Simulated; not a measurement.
# The cost of calculations on Li4Te2

Li4Te2 has 6 atoms, and is taken here with a charge of −1 and with spin multiplicity 4, which need not be its ground state. A run at the CCSD(T)/def2-SVPD level (118 basis functions) needed 92 s, on 4 threads of an Arm Neoverse V1, building on an earlier run. Every run below took under five minutes.

Neighbour distances: Li–Te 2.67 to 2.70 Å, Li–Li 3.05 to 3.19 Å. Single points, run with an electronic-structure code. Settings: unrestricted; no search from other starts. Hardware for each run: 4 threads of an Arm Neoverse V1.

| Method | Basis | Energy (hartree) | Correlation energy (hartree) | Wall time | Notes |
| --- | --- | --- | --- | --- | --- |
| PBE-D4 | def2-TZVPD (186 functions) | −566.23988 | – | 4.7 s | core potential; started from an earlier run |
| B97M-V | def2-TZVPD (186 functions) | −566.39410 | – | 25 s | core potential; started from an earlier run |
| r²SCAN-D4 | def2-TZVPD (186 functions) | −566.53583 | – | 12 s | core potential; started from an earlier run |
| HF | STO-3G (74 functions) | −13123.86083 | – | 1.4 s |  |
| PBE0-D4 | def2-TZVPD (186 functions) | −566.29426 | – | 9.0 s | core potential; started from an earlier run |
| r²SCANh-D4 | def2-TZVPD (186 functions) | −566.51360 | – | 16 s | core potential; started from an earlier run |
| ωB97M-V | def2-TZVPD (186 functions) | −566.22750 | – | 70 s | core potential; started from an earlier run |
| B2PLYP | def2-TZVPD (186 functions) | −565.94761 | – | 11 s | 8 frozen orbitals; core potential; started from an earlier run |
| MP2 | def2-TZVPD (186 functions) | −565.09560 | −1.08112 | 6.0 s | 8 frozen orbitals; core potential; started from an earlier run |
| RPA@PBE | def2-TZVPD (186 functions) | −565.48589 | −1.51082 | 12 s | 8 frozen orbitals; core potential; started from an earlier run |
| CCSD(T) | def2-SVPD (118 functions) | −564.30043 | −0.32011 | 92 s | 8 frozen orbitals; core potential; started from an earlier run |

No ratio to PBE-D4/def2-TZVPD is drawn for the higher levels, because of different settings or a start from an earlier run. The highest filled level lies above zero in at least one run, where the extra charge is then held only by the finite basis.

The CCSD(T)/def2-SVPD run was launched with `dft run in.yaml --threads 4 --pin off --events-out ev --progress --plain --max-ram 3916MiB`.

Times are wall-clock times, each measured once on a host shared with other jobs, which makes it rough. The program was a development build of December 2026, and later builds may differ in speed. The results hold for the settings shown, and need not be converged.
